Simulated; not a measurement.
# MgGe64 at 2 levels of theory: results, times and hardware

The system is a supercell of composition MgGe64 with a charge of +1 per cell. A run at the HSE06 level (65 atoms, 1×1×1 shifted k mesh) needed 2.6 min, on one NVIDIA GB300 GPU and 8 threads of an Arm Neoverse V2. Every run below took under five minutes.

Cell: 65 atoms, edges of 11.351 Å, angles of 90°, 22.50 Å³ per atom. Single point with forces, populations and analysis of states, run with an electronic-structure code. Settings: plane waves to 420 eV with PAW; a 1×1×1 shifted k mesh; spin-polarised; symmetry off. HSE06 took 2.6 min on one NVIDIA GB300 GPU and 8 threads of an Arm Neoverse V2. Result: largest force 0.083 eV/Å.

At one k point in this cell, the results of HSE06 may be off.

Starting cell: 65 atoms, edges of 11.351 Å, angles of 90°, 22.50 Å³ per atom. Its atoms' positions may differ from those above. Relaxation of the atoms, computed with an electronic-structure code. Further output: populations. Settings: plane waves to 420 eV with PAW; a 1×1×1 shifted k mesh; spin-polarised; symmetry off. PBEsol took 11 s on one NVIDIA GB300 GPU and 8 threads of an Arm Neoverse V2. Result: gap 0.04 eV, net moment 0.76 μB.

The HSE06 run was launched with `dft run in.yaml --threads 8 --pin off --max-ram 118750MiB --runs-dir r --events-out ev --progress --plain --backend cuda --devices 0,`.

Each time is the wall time of a single run on a shared host, where other jobs can slow it. Other jobs may have used the GPU too. The times of the program are those of a development build of December 2026. With spin, its times can include a search for a lower state. Gaps lie between the cell's highest filled and lowest empty level on the k mesh. The results hold for the settings shown, and need not be converged.
